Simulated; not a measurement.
# AlNH6O: results and run times by method

AlNH6O has 9 atoms, and is taken here as neutral and with spin multiplicity 1. A geometry optimisation at the r²SCANh-D4/def2-SVP level (76 basis functions) needed 29 s, on 2 threads of an Intel Xeon Platinum 8488C (Sapphire Rapids). Every run below took under a minute.

Neighbour distances at the start: Al–N 1.77 Å, Al–H 1.57 to 1.58 Å, O–H 0.96 to 0.99 Å, N–H 1.01 Å. No bond of normal length joins AlNH4 and H2O, which come within 1.87 Å. Geometry optimisation, run with an electronic-structure code. Settings: def2-SVP (76 functions). r²SCANh-D4 took 29 s on 2 threads of an Intel Xeon Platinum 8488C (Sapphire Rapids). Result: energy −375.77120 hartree, dipole 3.06 D.

Neighbour distances at the start: Al–N 1.88 Å, Al–H 1.59 to 1.60 Å, O–H 0.98 Å, N–H 1.02 Å. No bond of normal length joins AlNH4 and H2O, which come within 2.32 Å. Geometry optimisation, run with an electronic-structure code. Settings: def2-SVP (76 functions). PBE took 16 s on 2 threads of an AMD EPYC 9R14 (Zen 4). Result: energy −375.60643 hartree, dipole 4.05 D.

The r²SCANh-D4 run was launched with `dft run input.yaml --threads 2 --pin off --max-ram 3072MiB --backend cpu --events-out ev --progress --plain --runs-dir out`.

Each time is the wall time of a single run on a shared host, where other jobs can slow it. The program was a development build of December 2026, and later builds may differ in speed. Unless noted, its times include a search for a lower state from other starts. Results belong to these settings; their convergence is not shown here.
